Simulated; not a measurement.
What r²SCAN and PBE0 cost for SiNH3ICl

SiNH3ICl (SMILES N[SiH](Cl)I) has 7 atoms, and is taken here as neutral and with spin multiplicity 3, which need not be its ground state. A run at the PBE0/def2-TZVPD level (212 basis functions) needed 3.4 min, on 1 thread of an AMD EPYC (Zen 3). Every run below took under five minutes.

Neighbour distances include: Si–I 2.49 Å, Si–Cl 2.07 Å, Si–N 1.71 Å, Si–H 1.48 Å. Single point, computed with an electronic-structure code. Settings: def2-TZVPD (212 functions); unrestricted; core potential. PBE0 took 3.4 min on 1 thread of an AMD EPYC (Zen 3). Result: energy −1103.62298 hartree.

Another geometry was used too. Neighbour distances include: Si–I 2.48 Å, Si–Cl 2.00 Å, Si–N 1.71 Å, Si–H 1.45 Å. Single point, run with an electronic-structure code. Settings: def2-SVP (91 functions); unrestricted; no search from other starts; core potential. r²SCAN-D4 took 18 s on 1 thread of an AMD EPYC (Zen 3). Result: energy −1103.62059 hartree.

The PBE0/def2-TZVPD run was launched with:
    dft run input.yaml --threads 1 --pin off --max-ram 2610MiB --events-out events.jsonl --progress --plain --runs-dir runs

Times are wall-clock times, each measured once on a shared host, where other jobs can slow it. The program was a development build of December 2026, and later builds may differ in speed. Unless noted, its times include a search for a lower state from other starts. The results hold for the settings shown, and need not be converged.
